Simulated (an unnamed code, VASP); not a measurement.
# The cost of calculations on CsSi2Sb3

The system is a crystal of composition CsSi2Sb3. A relaxation of cell and atoms at the r²SCAN+rVV10 level (6 atoms, 12×12×2 k mesh) needed 54 min in VASP, with 1 MPI rank on an Intel Xeon.

Starting cell: 6 atoms, space group P-3m1, edges of 3.902, 3.902 and 12.629 Å, angles of 90°, 90° and 120°, 27.76 Å³ per atom. Relaxation of cell and atoms, computed with VASP 6.6.1. Settings: plane waves to 550 eV with PAW (Cs_sv, Sb, Si); a 12×12×2 k mesh; no spin polarisation. r²SCAN+rVV10 took 54 min with 1 MPI rank on an Intel Xeon. Result: relaxed volume 28.52 Å³/atom, no gap.

The time of r²SCAN+rVV10 includes a first relaxation with PBE, which took 9.5 min.

Starting cell: 6 atoms, space group P1, edges of 3.872, 3.987 and 12.724 Å, angles of 90.1°, 91.2° and 120°, 28.35 Å³ per atom. Relaxation of cell and atoms, computed with the unnamed code. Further output: fields on a grid. Settings: plane waves to 420 eV with PAW; a 6×6×2 k mesh; no spin polarisation; PBEsol. Result: relaxed volume 27.75 Å³/atom, no gap.

Each step of the r²SCAN+rVV10 run was launched with `mpirun -np 1 vasp_std > vasp.out`.

Times are wall-clock times, each measured once on a host shared with other jobs, which makes it rough. The unnamed code was a development build of December 2026. The results hold for the settings shown, and need not be converged.
